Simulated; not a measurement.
# AlH5SeO3: results and run times by method

AlH5SeO3 has 10 atoms, and is taken here as neutral and with spin multiplicity 1. A run at the CCSD(T)/def2-TZVPP level (253 basis functions) finished in 2.4 min, on 8 threads of an Arm Neoverse V2. Every run below took under five minutes.

Neighbour distances: Al–Se 2.60 Å, Al–O 1.70 to 1.78 Å, Se–H 1.47 to 1.63 Å, O–H 0.95 to 0.96 Å. The geometry comes from a search for a transition state. Single points, run with an electronic-structure code. Each one ran with 8 threads of an Arm Neoverse V2.

| Method | Basis | Energy (hartree) | Correlation energy (hartree) | HOMO–LUMO gap (eV) | Wall time | Notes |
| --- | --- | --- | --- | --- | --- | --- |
| LDA | def2-TZVPP (253 functions) | −2866.85533 | – | – | 0.85 s |  |
| PBE-D4 | def2-TZVPP (253 functions) | −2872.22244 | – | – | 1.3 s |  |
| B97M-V | def2-TZVPP (253 functions) | −2872.38185 | – | – | 6.0 s |  |
| r²SCAN-D4 | def2-TZVPP (253 functions) | −2872.81326 | – | – | 2.6 s |  |
| HF | STO-3G (47 functions) | −2837.07275 | – | – | 0.15 s |  |
| B3LYP-D4 | def2-TZVPP (253 functions) | −2873.02738 | – | – | 1.8 s |  |
| PBE0-D4 | def2-TZVPP (253 functions) | −2872.31785 | – | 7.81 | 2.0 s |  |
| ωB97M-V | def2-TZVPP (253 functions) | −2872.73004 | – | – | 5.5 s |  |
| PBE-QIDH | def2-TZVPP (253 functions) | −2871.88214 | – | – | 3.5 s | 17 frozen orbitals |
| MP2 | def2-QZVPP (480 functions) | −2871.08937 | −1.48649 | – | 14 s | 17 frozen orbitals |
| RPA@PBE | def2-TZVPP (253 functions) | −2871.16641 | −1.69875 | – | 3.5 s | 17 frozen orbitals |
| CCSD(T) | def2-TZVPP (253 functions) | −2870.70582 | −1.16921 | – | 2.4 min | 17 frozen orbitals |

At the same numerical settings on the same kind of machine, PBE-QIDH/def2-TZVPP took about 2.7 times as long as PBE-D4/def2-TZVPP, RPA@PBE/def2-TZVPP about 2.7 times and CCSD(T)/def2-TZVPP about 110 times. No ratio to PBE-D4/def2-TZVPP is drawn for MP2/def2-QZVPP, since the runs differ in settings.

The CCSD(T)/def2-TZVPP run was launched with `dft run in.yaml --threads 8 --pin off --events-out ev --progress --plain --max-ram 19148MiB`.

Times are wall-clock times, each measured once on a shared host, where other jobs can slow it. The times of the program are those of a development build of December 2026. Unless noted, its times include a search for a lower state from other starts. Results belong to these settings; their convergence is not shown here.
